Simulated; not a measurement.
# Timings for C6H3F2: PBE, PBE0 and more

C6H3F2 has 11 atoms, and is taken here as neutral and with spin multiplicity 2. A run at the PBE0-D4/def2-SVPD level (190 basis functions) finished in 3.8 s, on 8 threads of an AMD EPYC 7R13 (Zen 3). Every run below took under five minutes.

Neighbour distances: C–F 1.33 to 1.34 Å, C–C 1.37 to 1.39 Å, C–H 1.08 Å. Single points, computed with an electronic-structure code. Settings: unrestricted. Hardware for each run: 8 threads of an AMD EPYC 7R13 (Zen 3).

| Method | Basis | Energy (hartree) | Wall time | Notes |
| --- | --- | --- | --- | --- |
| LDA | def2-TZVPPD | −426.84048 | 4.6 s |  |
| PBE-D4 | def2-TZVPPD | −429.74192 | 5.3 s |  |
| r²SCAN-D4 | def2-TZVPPD | −430.00255 | 10 s |  |
| B3LYP-D4 | def2-TZVPPD | −430.22635 | 13 s |  |
| PBE0-D4 | def2-SVPD (190 functions) | −429.28608 | 3.8 s |  |
| ωB97M-V | def2-TZVPPD | −430.07574 | 59 s |  |
| B2PLYP | def2-TZVPPD | −429.90122 | 34 s | 8 frozen orbitals |

No ratio to PBE-D4/def2-TZVPPD is drawn for the higher levels, because of different settings or searches for a lower state.

The PBE0-D4/def2-SVPD run was launched with `dft run input.yaml --threads 8 --pin off --max-ram 22528MiB --backend cpu --events-out ev --progress --plain --runs-dir out`.

Times are wall-clock times, each measured once on a shared host, where other jobs can slow it. The program was a development build of December 2026, and later builds may differ in speed. Unless noted, its times include a search for a lower state from other starts. Results belong to these settings; their convergence is not shown here.
